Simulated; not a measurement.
# Timings for CuAlH4SO: r²SCAN, CCSD(T) and more

CuAlH4SO has 8 atoms, and is taken here as neutral and with spin multiplicity 1. A run at the CCSD(T)/def2-SVP level (101 basis functions) needed 11 s, on 2 threads of an Intel Xeon at 2.7 GHz. Every run below took under a minute.

Neighbour distances include: Cu–S 2.22 Å, Cu–Al 2.31 Å, Al–S 2.49 Å, Al–O 1.72 Å. Single points, run with an electronic-structure code. Each run used 2 threads of an Intel Xeon at 2.7 GHz.
- PBE0 (def2-TZVPD, 213 functions; also forces): 9.9 s; energy −2358.36106 hartree, HOMO–LUMO gap 5.41 eV, dipole 1.72 D
- MP2 (def2-TZVPP, 235 functions; 16 frozen orbitals): 6.6 s; energy −2357.13225 hartree, correlation energy −1.40516 hartree
- CCSD(T) (def2-SVP, 101 functions; 16 frozen orbitals): 11 s; energy −2355.99873 hartree, correlation energy −0.82204 hartree

No ratio to PBE0/def2-TZVPD is drawn for MP2/def2-TZVPP or CCSD(T)/def2-SVP, since the runs differ in settings.

Another geometry was used too. Neighbour distances include: Cu–S 2.24 Å, Cu–Al 2.47 Å, Al–S 2.31 Å, Al–O 1.64 Å. Single point, run with an electronic-structure code. Settings: def2-SVP (101 functions); no search from other starts. r²SCAN-D4 took 1.6 s on 2 threads of an Intel Xeon at 2.7 GHz. Result: energy −2358.26765 hartree.

The CCSD(T)/def2-SVP run was launched with `dft run input.yaml --threads 2 --pin off --max-ram 4350MiB --events-out events.jsonl --progress --plain --runs-dir runs`.

Times are wall-clock times, each measured once on a shared host, where other jobs can slow it. The times of the program are those of a development build of December 2026. Unless noted, its times include a search for a lower state from other starts. The results hold for the settings shown, and need not be converged.
